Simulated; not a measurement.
# The cost of calculations on NH2SeOF

NH2SeOF (SMILES N[Se](=O)F) has 6 atoms, and is taken here as neutral and with spin multiplicity 3, which need not be its ground state. A run at the PBE0/def2-TZVPD level (192 basis functions) took 18 s, on 2 threads of an Arm Neoverse V1. Every run below took under a minute.

Neighbour distances: Se–F 1.79 Å, Se–O 1.60 Å, N–Se 1.80 Å, N–H 1.02 Å. Single point, run with an electronic-structure code. Settings: def2-TZVPD (192 functions); unrestricted. PBE0 took 18 s on 2 threads of an Arm Neoverse V1. Result: energy −2631.95490 hartree.

Another geometry was used too. Neighbour distances: Se–F 1.90 Å, Se–O 1.55 Å, N–Se 1.78 Å, N–H 1.01 Å. Single point, run with an electronic-structure code. Settings: def2-SVP (84 functions); unrestricted; no search from other starts. r²SCAN-D4 took 2.8 s on 2 threads of an Arm Neoverse V1. Result: energy −2631.76339 hartree.

The PBE0/def2-TZVPD run was launched with `dft run input.yaml --threads 2 --pin off --max-ram 4350MiB --events-out events.jsonl --progress --plain --runs-dir runs`.

Each time is the wall time of a single run on a host shared with other jobs, which makes it rough. The times of the program are those of a development build of December 2026. Unless noted, its times include a search for a lower state from other starts. Results belong to these settings; their convergence is not shown here.
